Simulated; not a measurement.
# C4H6BClO2 at 2 levels of theory: results, times and hardware

C4H6BClO2 has 14 atoms, and is taken here with a charge of +1 and with spin multiplicity 2. A run at the PBE0/def2-SVPD level (221 basis functions) needed 15 s, on 4 threads of an Arm Neoverse V2.

Neighbour distances include: B–Cl 1.86 Å, C–O 1.29 Å, B–O 1.54 Å, C–C 1.40 Å. Single point, computed with an electronic-structure code. Settings: def2-SVPD (221 functions); unrestricted. PBE0 took 15 s on 4 threads of an Arm Neoverse V2. Result: energy −790.38337 hartree.

Another geometry was used too. Neighbour distances include: B–Cl 1.86 Å, C–O 1.27 Å, B–O 1.52 Å, C–C 1.38 Å. Single point with forces, run with an electronic-structure code. Settings: cc-pVTZ-DK (328 functions); unrestricted. r²SCAN-D4 took 46 s on 4 threads of an Arm Neoverse V1. Result: energy −792.81118 hartree.

The PBE0/def2-SVPD run was launched with `dft run input.yaml --threads 4 --pin off --max-ram 7830MiB --events-out events.jsonl --progress --plain --runs-dir runs`.

Times are wall-clock times, each measured once on a shared host, where other jobs can slow it. The times of the program are those of a development build of December 2026. Unless noted, its times include a search for a lower state from other starts. Results belong to these settings; their convergence is not shown here.
